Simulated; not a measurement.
# How long does r²SCAN take for C5H4ClNSi?

C5H4ClNSi (SMILES N#CC1=CC(Cl)=C[SiH2]1) has 12 atoms, and is taken here as neutral and with spin multiplicity 1. A run at the r²SCAN-D4/def2-SVP level (140 basis functions) finished in 15 s, on 2 threads of an Intel Xeon at 2.5 GHz (Skylake/Cascade Lake). Every run below took under a minute.

Neighbour distances include: C–Cl 1.72 Å, Si–C 1.88 to 1.91 Å, C–N 1.15 Å, C–C 1.34 to 1.45 Å. Single points, run with an electronic-structure code. Each run used 2 threads of an Intel Xeon at 2.5 GHz (Skylake/Cascade Lake).

| Method | Basis | Energy (hartree) | HOMO–LUMO gap (eV) | Wall time | Notes |
| --- | --- | --- | --- | --- | --- |
| r²SCAN-D4 | def2-SVP (140 functions) | −996.71474 | 3.01 | 15 s | no search from other starts |
| HF | STO-3G (52 functions) | −983.22052 | – | 4.2 s |  |

No ratio is drawn from the two times, since the runs differ in settings. A busy host probably lengthened the run of HF/STO-3G.

The r²SCAN-D4/def2-SVP run was launched with `dft run input.yaml --threads 2 --pin off --max-ram 5220MiB --events-out events.jsonl --progress --plain --runs-dir runs`.

Times are wall-clock times, each measured once on a host shared with other jobs, which makes it rough. The program was a development build of December 2026, and later builds may differ in speed. Unless noted, its times include a search for a lower state from other starts. The results hold for the settings shown, and need not be converged.
